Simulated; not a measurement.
# CH10N2OSiTi at 7 levels of theory: results, times and hardware

CH10N2OSiTi has 16 atoms, and is taken here with a charge of +1 and with spin multiplicity 2. A run at the MP2/def2-QZVPP level (691 basis functions) took 40 s, on one NVIDIA H100 GPU and 1 thread of an AMD EPYC 7R13 (Zen 3). Every run below took under a minute.

Neighbour distances include: Ti–O 1.79 Å, Ti–N 1.86 to 1.87 Å, Ti–C 2.08 Å, Si–O 1.66 Å. The geometry need not be a minimum. Single points, computed with an electronic-structure code. Settings: unrestricted. Each run used one NVIDIA H100 GPU and 1 thread of an AMD EPYC 7R13 (Zen 3).

| Method | Basis | Energy (hartree) | Correlation energy (hartree) | Wall time | Notes |
| --- | --- | --- | --- | --- | --- |
| PBE | def2-TZVP (266 functions) | −1367.11963 | – | 42 s |  |
| r²SCAN | def2-TZVP (266 functions) | −1367.58231 | – | 32 s |  |
| B3LYP | def2-TZVP (266 functions) | −1367.79694 | – | 39 s |  |
| PBE0 | def2-TZVP (266 functions) | −1367.14973 | – | 46 s |  |
| ωB97M-V | def2-TZVP (266 functions) | −1367.54370 | – | 35 s |  |
| B2PLYP | def2-TZVP (266 functions) | −1367.18875 | – | 32 s | 18 frozen orbitals |
| MP2 | def2-TZVPP (370 functions) | −1365.84426 | −1.09012 | 23 s | 18 frozen orbitals |
| MP2 | def2-QZVPP (691 functions) | −1365.95201 | −1.16233 | 40 s | 18 frozen orbitals |

No ratio to PBE/def2-TZVP is drawn for the higher levels, because of different settings or searches for a lower state.

The MP2/def2-QZVPP run was launched with `dft run in.yaml --threads 1 --pin off --events-out ev --progress --plain --max-ram 15360MiB --backend cuda --devices 0, --max-vram 18GiB`.

Times are wall-clock times, each measured once on a host shared with other jobs, which makes it rough. Other jobs may have used the GPU too. The program was a development build of December 2026, and later builds may differ in speed. Unless noted, its times include a search for a lower state from other starts. Results belong to these settings; their convergence is not shown here.
